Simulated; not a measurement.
# What PBE and PBE0 cost for Ge5H4

Ge5H4 has 9 atoms, and is taken here as neutral and with spin multiplicity 1. A run at the PBE0-D4/def2-TZVP level (264 basis functions) finished in 13 s, on 4 threads of an Arm Neoverse V1. Every run below took under a minute.

Neighbour distances: Ge–Ge 2.47 to 2.82 Å, Ge–H 1.52 to 1.66 Å. Single points, run with an electronic-structure code. Settings: def2-TZVP (264 functions); no search from other starts. Each one ran with 4 threads of an Arm Neoverse V1.
- PBE-D4 (started from an earlier run): 5.5 s; energy −10385.89574 hartree, HOMO–LUMO gap 1.90 eV
- CAM-B3LYP-D4 (started from an earlier run): 16 s; energy −10388.02348 hartree, HOMO–LUMO gap 5.37 eV
- PBE0-D4: 13 s; energy −10386.15065 hartree, HOMO–LUMO gap 3.36 eV

No ratio to PBE-D4 is drawn for CAM-B3LYP-D4 or PBE0-D4, because of different settings or a start from an earlier run.

The PBE0-D4 run was launched with `dft run in.yaml --threads 4 --pin off --events-out ev --progress --plain --max-ram 4787MiB`.

Each time is the wall time of a single run on a shared host, where other jobs can slow it. The program was a development build of December 2026, and later builds may differ in speed. The results hold for the settings shown, and need not be converged.
